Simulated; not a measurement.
Timings for CH7AlSi: HF and r²SCAN

CH7AlSi (SMILES [CH3][AlH2-][SiH2+]) has 10 atoms, and is taken here as neutral and with spin multiplicity 1. A run at the r²SCAN-D4/def2-SVP level (85 basis functions) finished in 1.5 s, on 2 threads of an Arm Neoverse V1.

Neighbour distances include: Al–Si 2.53 Å, Al–C 2.00 Å, Si–H 1.48 to 1.49 Å, Al–H 1.58 Å. Single points, computed with an electronic-structure code. Each one ran with 2 threads of an Arm Neoverse V1.

Method     Basis                    Energy (hartree)  Wall time  Notes
r²SCAN-D4  def2-SVP (85 functions)  −573.86594        1.5 s      no search from other starts
HF         STO-3G (30 functions)    −566.02024        0.10 s

No ratio is drawn from the two times, since the runs differ in settings.

The r²SCAN-D4/def2-SVP run was launched with:
    dft run input.yaml --threads 2 --pin off --max-ram 4350MiB --events-out events.jsonl --progress --plain --runs-dir runs

Each time is the wall time of a single run on a shared host, where other jobs can slow it. The times of the program are those of a development build of December 2026. Unless noted, its times include a search for a lower state from other starts. The results hold for the settings shown, and need not be converged.
